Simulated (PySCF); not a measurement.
# Timings for C3H8Si: TPSS and ωB97X

C3H8Si (SMILES [CH2+][Si](C)C) has 12 atoms, and is taken here with a charge of +1 and with spin multiplicity 2. A run at the ωB97X-D3(BJ)/def2-TZVP level (178 basis functions) needed 14 s in PySCF, on 1 thread of an Arm Neoverse V1. Every run below took under a minute.

Neighbour distances: Si–C 1.81 to 1.83 Å, C–H 1.10 to 1.11 Å. Single points, run with PySCF 2.14.0 (with in-house routines). Settings: unrestricted; density fitting. Each run used 1 thread of an Arm Neoverse V1.
- TPSS (6-31+G*, 92 functions): 14 s; energy −408.34269 hartree
- ωB97X-D3(BJ) (def2-TZVP, 178 functions): 14 s; energy −408.46403 hartree

No cost ratio is given, since the runs differ in settings.

Each time is the wall time of a single run on a host shared with other jobs, which makes it rough. The results hold for the settings shown, and need not be converged.
